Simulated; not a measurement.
# Ta24O61 at 3 levels of theory: results, times and hardware

The system is a supercell of composition Ta24O61 with a charge of −1 per cell. A run at the HSE06 level (85 atoms, 1×1×1 k mesh) finished in 56 s, on one NVIDIA H100 GPU and 4 threads of an AMD EPYC 7R13 (Zen 3), building on an earlier run. Every run below took under a minute.

Cell: 85 atoms, edges of 13.272, 13.272 and 10.709 Å, angles of 90°, 90° and 50.9°, 17.22 Å³ per atom. Single points with forces, run with an electronic-structure code. Settings: a 1×1×1 k mesh; spin-polarised; total moment held. Each one ran with one NVIDIA H100 GPU and 4 threads of an AMD EPYC 7R13 (Zen 3).

| Method | Basis | Gap (eV) | Largest force (eV/Å) | Net moment (μB) | Wall time | Notes |
| --- | --- | --- | --- | --- | --- | --- |
| PBEsol | PAW (an earlier set), 420 eV | 1.45 | 0.016 | 1.00 | 2.9 s | started from an earlier run |
| r²SCAN | PAW (an earlier set), 500 eV | 2.13 | 0.179 | 1.00 | 4.6 s |  |
| HSE06 | PAW (an earlier set), 420 eV | 3.51 | 0.393 | 1.00 | 56 s | started from an earlier run; also populations, field gradients and analysis of states |

No ratio to PBEsol is drawn for r²SCAN or HSE06, since the runs differ in settings. The gap is 2.06 eV wider with HSE06 than with PBEsol.

Times are wall-clock times, each measured once on a shared host, where other jobs can slow it. Other jobs may have used the GPU too. The times of the program are those of a development build of December 2026. With spin, its times can include a search for a lower state. Gaps lie between the cell's highest filled and lowest empty level on the k mesh. Results belong to these settings; their convergence is not shown here.
